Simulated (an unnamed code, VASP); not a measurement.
# The cost of calculations on Li2PtH6

The system is a crystal of composition Li2PtH6. A relaxation of cell and atoms at the r²SCAN+rVV10 level (9 atoms, 8×8×8 k mesh) needed 60 s in the unnamed code, on 4 threads of an Arm Neoverse V2.

Starting cell: 9 atoms, space group Amm2, edges of 2.801, 8.353 and 8.353 Å, angles of 20.9°, 90° and 90°, 7.75 Å³ per atom. Relaxation of cell and atoms, computed with the unnamed code. Settings: plane waves to 500 eV with PAW; an 8×8×8 k mesh; no spin polarisation. r²SCAN+rVV10 took 60 s on 4 threads of an Arm Neoverse V2. Result: relaxed volume 8.13 Å³/atom, no gap.

The cell is the same as at the start above. Single point with forces and stress, run with VASP 6.6.1. Settings: plane waves to 750 eV with PAW (H, Li_sv, Pt); an 8×8×8 k mesh; no spin polarisation; PBEsol. Result: no gap, pressure 0.0 GPa, largest force 0.074 eV/Å.

The r²SCAN+rVV10 run was launched with `dft run input.yaml --threads 4 --pin off --max-ram 4608MiB --backend cpu --events-out ev --progress --plain --runs-dir out`.

Times are wall-clock times, each measured once on a host shared with other jobs, which makes it rough. The times of the unnamed code are those of a development build of December 2026. Results belong to these settings; their convergence is not shown here.
